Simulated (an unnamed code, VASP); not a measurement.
What PBEsol and HSE06 cost for CoGe

The system is a periodic cell of composition CoGe. A run at the HSE06 level (2 atoms, 6×6×6 k mesh) needed 4.3 min in the unnamed code, on 1 thread of an AMD EPYC (Zen 3).

Cell: 2 atoms, edges of 2.862, 2.862 and 2.892 Å, angles of 90°, 11.84 Å³ per atom. Single points with forces and stress, computed with the unnamed code.

Method  Basis        k mesh    Gap (eV)  Pressure (GPa)  Net moment (μB)  Wall time  Hardware                         Notes
PBEsol  PAW, 420 eV  14×14×14  none      35.7            3.00             24 s       1 thread, Intel Xeon at 2.7 GHz  spin-polarised; total moment held
r²SCAN  PAW, 500 eV  14×14×14  none      0.7             –                39 s       1 thread, AMD EPYC (Zen 3)       no spin polarisation
HSE06   PAW, 420 eV  6×6×6     none      4.8             0.96             4.3 min    1 thread, AMD EPYC (Zen 3)       spin-polarised; also populations

No ratio to PBEsol is drawn for r²SCAN or HSE06, since the runs differ in hardware and settings.

Starting cell: 2 atoms, space group Pm-3m, edges of 2.898, 2.898 and 2.897 Å, angles of 90°, 12.16 Å³ per atom. Relaxation of cell and atoms, run with VASP 6.6.1. Settings: plane waves to 660 eV with PAW (Co, Ge_d); a 16×16×12 k mesh; no spin polarisation; r²SCAN. Result: relaxed volume 11.89 Å³/atom, no gap.

r²SCAN includes a first relaxation with PBE.

The HSE06 run was launched with:
    dft run input.yaml --threads 1 --pin off --max-ram 2560MiB --backend cpu --events-out ev --progress --plain --runs-dir out

Each time is the wall time of a single run on a shared host, where other jobs can slow it. The times of the unnamed code are those of a development build of December 2026. Some runs may not have reached the lowest state. Results belong to these settings; their convergence is not shown here.
